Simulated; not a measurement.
# C5H7NO2Si at 3 levels of theory: results, times and hardware

C5H7NO2Si (SMILES O=C(O[SiH3])c1cc[nH]c1) has 16 atoms, and is taken here as neutral and with spin multiplicity 1. A run at the CCSD(T)/def2-SVP level (165 basis functions) took 75 s, on 4 threads of an Arm Neoverse V1. Every run below took under five minutes.

Neighbour distances include: Si–O 1.72 Å, C–O 1.21 to 1.36 Å, C–N 1.36 to 1.38 Å, C–C 1.38 to 1.46 Å. Single points, run with an electronic-structure code. Each one ran with 4 threads of an Arm Neoverse V1.
- MP2 (def2-TZVPP, 388 functions; 13 frozen orbitals): 15 s; energy −688.31045 hartree, correlation energy −1.57107 hartree
- CCSD(T) (def2-SVP, 165 functions; 13 frozen orbitals): 75 s; energy −687.54833 hartree, correlation energy −1.36987 hartree

No cost ratio is given, since the runs differ in settings.

Another geometry was used too. Neighbour distances include: Si–O 1.66 Å, C–O 1.21 to 1.34 Å, C–N 1.35 to 1.36 Å, C–C 1.36 to 1.45 Å. Single point, computed with an electronic-structure code. Settings: def2-SVP (165 functions); no search from other starts. r²SCAN-D4 took 2.6 s on 4 threads of an Arm Neoverse V1. Result: energy −688.85223 hartree.

The CCSD(T)/def2-SVP run was launched with `dft run input.yaml --threads 4 --pin off --max-ram 7830MiB --events-out events.jsonl --progress --plain --runs-dir runs`.

Times are wall-clock times, each measured once on a host shared with other jobs, which makes it rough. The times of the program are those of a development build of December 2026. Unless noted, its times include a search for a lower state from other starts. The results hold for the settings shown, and need not be converged.
